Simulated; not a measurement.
# The cost of calculations on Hf32CO64

The system is a supercell of composition Hf32CO64 with a charge of −1 per cell. A run at the HSE06 level (97 atoms, 1×1×1 k mesh) took 2.1 min, on one NVIDIA H100 GPU and 4 threads of an AMD EPYC 7R13 (Zen 3), building on an earlier run. Every run below took under five minutes.

Cell: 97 atoms, edges of 10.589, 11.438 and 10.203 Å, angles of 90°, 90° and 62.4°, 11.29 Å³ per atom. Single points with forces, computed with an electronic-structure code. Settings: spin-polarised; total moment held. Each one ran with one NVIDIA H100 GPU and 4 threads of an AMD EPYC 7R13 (Zen 3).

| Method | Basis | k mesh | Gap (eV) | Largest force (eV/Å) | Net moment (μB) | Wall time | Notes |
| --- | --- | --- | --- | --- | --- | --- | --- |
| PBE | PAW (an earlier set), 420 eV | 2×2×2 shifted | 1.01 | 0.056 | 1.00 | 47 s | started from an earlier run; also populations, field gradients and analysis of states |
| r²SCAN | PAW (an earlier set), 500 eV | 1×1×1 | 1.63 | 0.152 | 1.00 | 9.8 s |  |
| HSE06 | PAW (an earlier set), 420 eV | 1×1×1 | 2.46 | 0.416 | 1.00 | 2.1 min | started from an earlier run; also populations, field gradients and analysis of states |

No ratio to PBE is drawn for r²SCAN or HSE06, since the runs differ in settings.

Each time is the wall time of a single run on a host shared with other jobs, which makes it rough. Other jobs may have used the GPU too. The times of the program are those of a development build of December 2026. With spin, its times can include a search for a lower state. Gaps lie between the cell's highest filled and lowest empty level on the k mesh. Results belong to these settings; their convergence is not shown here.
